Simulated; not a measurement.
# C3H11BO2 at 12 levels of theory: results, times and hardware

C3H11BO2 has 17 atoms, and is taken here as neutral and with spin multiplicity 1. A run at the RPA@PBE/def2-TZVPP level (340 basis functions) needed 7.5 s, on 4 threads of an Intel Xeon Platinum 8488C (Sapphire Rapids). Every run below took under a minute.

Neighbour distances include: C–O 1.41 Å, B–O 1.37 Å, B–C 1.57 to 1.58 Å, O–H 0.96 Å. No bond of normal length joins CH4O and C2H7BO, which come within 2.69 Å. Single points, run with an electronic-structure code. Each run used 4 threads of an Intel Xeon Platinum 8488C (Sapphire Rapids).

| Method | Basis | Energy (hartree) | Correlation energy (hartree) | HOMO–LUMO gap (eV) | Dipole (D) | Wall time | Notes |
| --- | --- | --- | --- | --- | --- | --- | --- |
| LDA | def2-TZVPP (340 functions) | −293.89010 | – | 6.18 | – | 1.6 s |  |
| revPBE-D4 | def2-TZVPP (340 functions) | −296.35353 | – | 6.26 | – | 2.4 s |  |
| B97M-V | def2-TZVPP (340 functions) | −296.38939 | – | 6.95 | – | 8.0 s |  |
| r²SCAN-D4 | def2-TZVPP (340 functions) | −296.25240 | – | 7.31 | 1.75 | 4.3 s | also forces |
| HF | aug-pcseg-2 (529 functions) | −294.58832 | – | – | – | 8.0 s |  |
| HSE06-D4 | def2-TZVPP (340 functions) | −296.06102 | – | 7.93 | – | 3.9 s |  |
| LC-ωPBE | def2-TZVPP (340 functions) | −296.24401 | – | 13.58 | – | 3.5 s |  |
| PBE0-D4 | def2-TZVPP (340 functions) | −296.07834 | – | 8.71 | – | 3.4 s |  |
| PBE-QIDH | def2-TZVPP (340 functions) | −296.03277 | – | – | – | 8.5 s | 6 frozen orbitals |
| MP2 | def2-TZVPP (340 functions) | −295.73388 | −1.13240 | – | – | 6.0 s | 6 frozen orbitals |
| RPA@PBE | def2-TZVPP (340 functions) | −296.40045 | −1.85930 | – | – | 7.5 s | 6 frozen orbitals |
| CCSD(T) | def2-SVP (139 functions) | −295.25829 | −0.99969 | – | – | 17 s | 6 frozen orbitals |

With matching settings and hardware, PBE-QIDH/def2-TZVPP took about 5.3 times as long as LDA/def2-TZVPP, MP2/def2-TZVPP about 3.8 times and RPA@PBE/def2-TZVPP about 4.7 times. No ratio to LDA/def2-TZVPP is drawn for r²SCAN-D4/def2-TZVPP or CCSD(T)/def2-SVP, since the runs differ in settings.

The RPA@PBE/def2-TZVPP run was launched with `dft run in.yaml --threads 4 --pin off --events-out ev --progress --plain --max-ram 11315MiB`.

Each time is the wall time of a single run on a host shared with other jobs, which makes it rough. The times of the program are those of a development build of December 2026. Unless noted, its times include a search for a lower state from other starts. The results hold for the settings shown, and need not be converged.
